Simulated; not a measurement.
HfSiH3OCl2F at 2 levels of theory: results, times and hardware

HfSiH3OCl2F has 9 atoms, and is taken here as neutral and with spin multiplicity 1. A geometry optimisation at the PBE0-D4/def2-SVP level (129 basis functions) finished in 42 s, on 2 threads of an Intel Xeon 6975P-C (Granite Rapids).

Neighbour distances at the start include: Hf–Cl 2.52 Å, Hf–Si 3.33 Å, Hf–F 1.98 Å, Hf–O 2.07 Å. Geometry optimisation, run with an electronic-structure code. Settings: def2-SVP (129 functions); core potential. PBE0-D4 took 42 s on 2 threads of an Intel Xeon 6975P-C (Granite Rapids). Result: energy −1434.01197 hartree, dipole 2.23 D.

Neighbour distances at the start include: Hf–Cl 2.52 Å, Hf–Si 3.33 Å, Hf–F 1.98 Å, Hf–O 2.07 Å. Geometry optimisation, run with an electronic-structure code. Settings: def2-SVP (129 functions); core potential. PBE took 35 s on 4 threads of an Arm Neoverse V1. Result: energy −1433.93508 hartree, dipole 2.21 D.

The PBE0-D4 run was launched with:
    dft run input.yaml --threads 2 --pin off --max-ram 3072MiB --backend cpu --events-out ev --progress --plain --runs-dir out

Times are wall-clock times, each measured once on a host shared with other jobs, which makes it rough. The program was a development build of December 2026, and later builds may differ in speed. Unless noted, its times include a search for a lower state from other starts. Results belong to these settings; their convergence is not shown here.
